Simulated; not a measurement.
# NaGeSiH5: results and run times by method

NaGeSiH5 has 8 atoms, and is taken here as neutral and with spin multiplicity 1. A run at the r²SCAN-D4/def2-SVP level (90 basis functions) needed 4.2 s, on 1 thread of an Intel Xeon at 2.5 GHz (Skylake/Cascade Lake). Every run below took under ten seconds.

Neighbour distances include: Na–Ge 2.98 Å, Na–Si 2.78 Å, Ge–H 1.77 Å, Si–H 1.47 to 1.48 Å. No bond of normal length joins NaGeSiH4 and H, which come within 1.93 Å. Single points, computed with an electronic-structure code. Each run used 1 thread of an Intel Xeon at 2.5 GHz (Skylake/Cascade Lake).

| Method | Basis | Energy (hartree) | Wall time | Notes |
| --- | --- | --- | --- | --- |
| r²SCAN-D4 | def2-SVP (90 functions) | −2531.23099 | 4.2 s | no search from other starts |
| HF | STO-3G (41 functions) | −2499.92794 | 0.79 s |  |

No ratio is drawn from the two times, since the runs differ in settings.

The r²SCAN-D4/def2-SVP run was launched with `dft run input.yaml --threads 1 --pin off --max-ram 2610MiB --events-out events.jsonl --progress --plain --runs-dir runs`.

Times are wall-clock times, each measured once on a shared host, where other jobs can slow it. The times of the program are those of a development build of December 2026. Unless noted, its times include a search for a lower state from other starts. The results hold for the settings shown, and need not be converged.
